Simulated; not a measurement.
# What PBE and r²SCAN cost for GdOs2

The system is a crystal of composition GdOs2. A relaxation of cell and atoms at the r²SCAN level (12 atoms, 9×9×4 k mesh) finished in 6.5 min, on 4 threads of an Intel Xeon Platinum 8488C (Sapphire Rapids).

Starting cell: 12 atoms, space group P6_3/mmc, edges of 5.297, 5.297 and 8.972 Å, angles of 90°, 90° and 120°, 18.17 Å³ per atom. Relaxations of cell and atoms, computed with an electronic-structure code. Further output: populations. Settings: spin-polarised.

| Method | Basis | k mesh | Relaxed volume (Å³/atom) | Gap (eV) | Net moment (μB) | Wall time | Hardware |
| --- | --- | --- | --- | --- | --- | --- | --- |
| PBE | PAW, 420 eV | 12×12×4 | 18.31 | none | 27.43 | 28 min | 1 thread, Arm Neoverse V2 |
| r²SCAN | PAW, 500 eV | 9×9×4 | 18.09 | none | 27.00 | 6.5 min | 4 threads, Intel Xeon Platinum 8488C (Sapphire Rapids) |

No ratio is drawn from the two times, since the runs differ in hardware and settings.

The r²SCAN run was launched with `dft run input.yaml --threads 4 --pin off --max-ram 8192MiB --backend cpu --events-out ev --progress --plain --runs-dir out`.

Times are wall-clock times, each measured once on a shared host, where other jobs can slow it. The program was a development build of December 2026, and later builds may differ in speed. With spin, its times can include a search for a lower state. Some runs may not have reached the lowest state. The results hold for the settings shown, and need not be converged.
